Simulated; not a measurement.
# Timings for C5H7AlO: MP2 and CCSD(T)

C5H7AlO has 14 atoms, and is taken here as neutral and with spin multiplicity 1. A run at the CCSD(T)/def2-SVP level (137 basis functions) needed 12 s, on 2 threads of an Intel Xeon 6975P-C (Granite Rapids).

Neighbour distances include: Al–C 2.01 to 2.32 Å, C–O 1.22 Å, C–C 1.30 to 1.48 Å, Al–H 1.59 Å. Single points, computed with an electronic-structure code. Each run used 2 threads of an Intel Xeon 6975P-C (Granite Rapids).
- MP2 (def2-TZVPP, 326 functions; 11 frozen orbitals): 9.6 s; energy −511.35303 hartree, correlation energy −1.11938 hartree
- CCSD(T) (def2-SVP, 137 functions; 11 frozen orbitals): 12 s; energy −510.84661 hartree, correlation energy −1.00574 hartree

No cost ratio is given, since the runs differ in settings.

The CCSD(T)/def2-SVP run was launched with `dft run input.yaml --threads 2 --pin off --max-ram 5220MiB --events-out events.jsonl --progress --plain --runs-dir runs`.

Times are wall-clock times, each measured once on a host shared with other jobs, which makes it rough. The program was a development build of December 2026, and later builds may differ in speed. Unless noted, its times include a search for a lower state from other starts. Results belong to these settings; their convergence is not shown here.
